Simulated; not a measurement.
# Li3BiS3 at 2 levels of theory: results, times and hardware

The system is a crystal of composition Li3BiS3. A run at the r²SCAN level (14 atoms, 5×5×5 k mesh) needed 59 s, on 1 thread of an Intel Xeon Platinum 8375C (Ice Lake). Every run below took under a minute.

Cell: 14 atoms, space group R3c, edges of 6.876 Å, angles of 105.2°, 20.20 Å³ per atom. Single points with forces, stress, populations and field gradients, run with an electronic-structure code. Settings: a 5×5×5 k mesh; no spin polarisation. Each run used 1 thread of an Intel Xeon Platinum 8375C (Ice Lake).
- PBE (plane waves to 420 eV with PAW; also fields on a grid): 36 s; gap 2.60 eV, pressure −0.1 GPa, largest force 0.040 eV/Å
- r²SCAN (plane waves to 500 eV with PAW): 59 s; gap 2.98 eV, pressure −0.8 GPa, largest force 0.240 eV/Å

No cost ratio is given, since the runs differ in settings.

The r²SCAN run was launched with `dft run input.yaml --threads 1 --pin off --max-ram 2560MiB --backend cpu --events-out ev --progress --plain --runs-dir out`.

Each time is the wall time of a single run on a shared host, where other jobs can slow it. The times of the program are those of a development build of December 2026. Gaps are read on the k mesh, which can miss the band edges. Results belong to these settings; their convergence is not shown here.
